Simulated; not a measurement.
# How long does r²SCAN take for C5H4F3O?

C5H4F3O (SMILES C[c+]1c(F)c1OC(F)F) has 13 atoms, and is taken here with a charge of +1 and with spin multiplicity 1. A run at the r²SCAN-D4/def2-SVP level (146 basis functions) took 1.9 s, on 4 threads of an Arm Neoverse V1. Every run below took under ten seconds.

Neighbour distances: C–F 1.28 to 1.32 Å, C–O 1.27 to 1.44 Å, C–C 1.38 to 1.43 Å, C–H 1.09 to 1.11 Å. Single points, computed with an electronic-structure code. Each one ran with 4 threads of an Arm Neoverse V1.

| Method | Basis | Energy (hartree) | Wall time | Notes |
| --- | --- | --- | --- | --- |
| r²SCAN-D4 | def2-SVP (146 functions) | −566.61449 | 1.9 s | no search from other starts |
| HF | STO-3G (49 functions) | −557.02725 | 0.20 s |  |

No ratio is drawn from the two times, since the runs differ in settings.

The r²SCAN-D4/def2-SVP run was launched with `dft run input.yaml --threads 4 --pin off --max-ram 7830MiB --events-out events.jsonl --progress --plain --runs-dir runs`.

Each time is the wall time of a single run on a host shared with other jobs, which makes it rough. The times of the program are those of a development build of December 2026. Unless noted, its times include a search for a lower state from other starts. The results hold for the settings shown, and need not be converged.
